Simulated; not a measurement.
# How long does ωB97 take for C4H7N?

C4H7N has 12 atoms, and is taken here with a charge of −1 and with spin multiplicity 2. A run at the ωB97/cc-pVDZ level (105 basis functions) needed 2.8 s, on 4 threads of an Intel Xeon Platinum 8581C (Emerald Rapids).

Neighbour distances: C–N 1.40 Å, C–C 1.30 to 1.50 Å, N–H 1.01 Å, C–H 1.09 to 1.10 Å. Single point, run with an electronic-structure code. Settings: 6-31++G** (132 functions); unrestricted. PBE-D3(BJ)-ATM took 6.5 s on 4 threads of an Intel Xeon Platinum 8581C (Emerald Rapids). Result: energy −211.05836 hartree.

Another geometry was used too. Neighbour distances: C–N 1.60 Å, C–C 0.92 to 1.59 Å, N–H 0.87 to 1.16 Å, C–H 0.92 to 1.15 Å. No bond of normal length joins C4H6N and H, which come within 1.40 Å. The geometry need not be a minimum. Single point, run with an electronic-structure code. Settings: cc-pVDZ (105 functions); unrestricted. ωB97 took 2.8 s on 4 threads of an Intel Xeon Platinum 8581C (Emerald Rapids). Result: energy −210.63839 hartree.

The ωB97/cc-pVDZ run was launched with `dft run in.yaml --threads 4 --pin off --events-out ev --progress --plain --max-ram 10444MiB`.

Each time is the wall time of a single run on a host shared with other jobs, which makes it rough. The times of the program are those of a development build of December 2026. Unless noted, its times include a search for a lower state from other starts. Results belong to these settings; their convergence is not shown here.
